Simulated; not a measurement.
# Timings for GaSi2H3Cl: HF and r²SCAN

GaSi2H3Cl (SMILES [SiH2]=[Si][GaH][Cl]) has 7 atoms, and is taken here as neutral and with spin multiplicity 2. A run at the r²SCAN-D4/def2-SVP level (101 basis functions) needed 5.4 s, on 2 threads of an Intel Xeon Platinum 8259CL (Cascade Lake). Every run below took under a minute.

Neighbour distances include: Ga–Cl 2.14 Å, Ga–Si 2.47 Å, Si–Si 2.27 Å, Ga–H 1.68 Å. Single points, run with an electronic-structure code. Settings: unrestricted. Hardware for each run: 2 threads of an Intel Xeon Platinum 8259CL (Cascade Lake).
- r²SCAN-D4 (def2-SVP, 101 functions; no search from other starts): 5.4 s; energy −2965.14448 hartree
- HF (STO-3G, 48 functions): 17 s; energy −2928.48457 hartree

No ratio is drawn from the two times, since the runs differ in settings. ⟨S²⟩ of the unrestricted determinant reaches 1.65, against 0.75 for a pure spin state.

The r²SCAN-D4/def2-SVP run was launched with `dft run input.yaml --threads 2 --pin off --max-ram 4350MiB --events-out events.jsonl --progress --plain --runs-dir runs`.

Times are wall-clock times, each measured once on a shared host, where other jobs can slow it. The program was a development build of December 2026, and later builds may differ in speed. Unless noted, its times include a search for a lower state from other starts. Results belong to these settings; their convergence is not shown here.
